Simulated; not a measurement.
How long does MP2 take for GeSiH6?

GeSiH6 has 8 atoms, and is taken here with a charge of −1 and with spin multiplicity 2. A run at the MP2/def2-TZVP level (121 basis functions) finished in 3.6 s, on 1 thread of an Arm Neoverse V1.

Neighbour distances: Ge–Si 2.72 Å, Ge–H 1.58 to 1.64 Å, Si–H 1.52 to 1.56 Å. Single points, run with an electronic-structure code. Settings: def2-TZVP (121 functions); unrestricted. Hardware for each run: 1 thread of an Arm Neoverse V1.

Method  Energy (hartree)  Correlation energy (hartree)  Wall time  Notes
PBE     −2369.59710       –                             5.4 s
r²SCAN  −2370.03632       –                             11 s
HF      −2367.73945       –                             3.0 s
B3LYP   −2370.15545       –                             6.6 s
MP2     −2368.13398       −0.39449                      3.6 s      14 frozen orbitals

No ratio to PBE is drawn for r²SCAN, B3LYP or MP2, because of searches for a lower state.

The MP2 run was launched with:
    dft run input.yaml --threads 1 --pin off --max-ram 3480MiB --events-out events.jsonl --progress --plain --runs-dir runs

Times are wall-clock times, each measured once on a host shared with other jobs, which makes it rough. The program was a development build of December 2026, and later builds may differ in speed. Unless noted, its times include a search for a lower state from other starts. Results belong to these settings; their convergence is not shown here.
